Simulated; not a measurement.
How long does r²SCAN take for C6H6BrN?

C6H6BrN (SMILES C=c1[nH]ccc1=CBr) has 14 atoms, and is taken here as neutral and with spin multiplicity 1. A run at the r²SCAN-D4/def2-SVP level (160 basis functions) needed 3.6 s, on 4 threads of an Arm Neoverse V1.

Neighbour distances include: C–Br 1.88 Å, C–N 1.37 to 1.38 Å, C–C 1.34 to 1.47 Å, N–H 1.00 Å. Single points, computed with an electronic-structure code. Each run used 4 threads of an Arm Neoverse V1.

Method     Basis                     Energy (hartree)  Wall time  Notes
r²SCAN-D4  def2-SVP (160 functions)  −2860.41393       3.6 s      no search from other starts
HF         STO-3G (59 functions)     −2826.23626       0.30 s

No cost ratio is given, since the runs differ in settings.

The r²SCAN-D4/def2-SVP run was launched with:
    dft run input.yaml --threads 4 --pin off --max-ram 7830MiB --events-out events.jsonl --progress --plain --runs-dir runs

Each time is the wall time of a single run on a shared host, where other jobs can slow it. The times of the program are those of a development build of December 2026. Unless noted, its times include a search for a lower state from other starts. The results hold for the settings shown, and need not be converged.
